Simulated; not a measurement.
# The cost of calculations on C2H6F2HfO2

C2H6F2HfO2 (SMILES C[O][Hf]([F])([F])[O]C) has 13 atoms, and is taken here as neutral and with spin multiplicity 3, which need not be its ground state. A run at the B3LYP-D3(BJ)-ATM/def2-TZVP level (262 basis functions) finished in 65 s, on 2 threads of an AMD EPYC 7R13 (Zen 3). Every run below took under five minutes.

Neighbour distances: Hf–F 1.92 Å, Hf–O 1.91 Å, C–O 1.39 Å, C–H 1.09 Å. Single points, computed with an electronic-structure code. Settings: unrestricted; core potential. Hardware for each run: 2 threads of an AMD EPYC 7R13 (Zen 3).

| Method | Basis | Energy (hartree) | Dipole (D) | Wall time | Notes |
| --- | --- | --- | --- | --- | --- |
| wPBEh | def2-SVPD (215 functions) | −477.29350 | – | 2.9 min | density fitting |
| B3LYP-D3(BJ)-ATM | def2-TZVP (262 functions) | −478.25337 | 4.85 | 65 s | also forces |

No cost ratio is given, since the runs differ in settings.

The B3LYP-D3(BJ)-ATM/def2-TZVP run was launched with `dft run in.yaml --threads 2 --pin off --events-out ev --progress --plain --max-ram 32768MiB --backend cpu`.

Each time is the wall time of a single run on a host shared with other jobs, which makes it rough. The program was a development build of December 2026, and later builds may differ in speed. Unless noted, its times include a search for a lower state from other starts. Results belong to these settings; their convergence is not shown here.
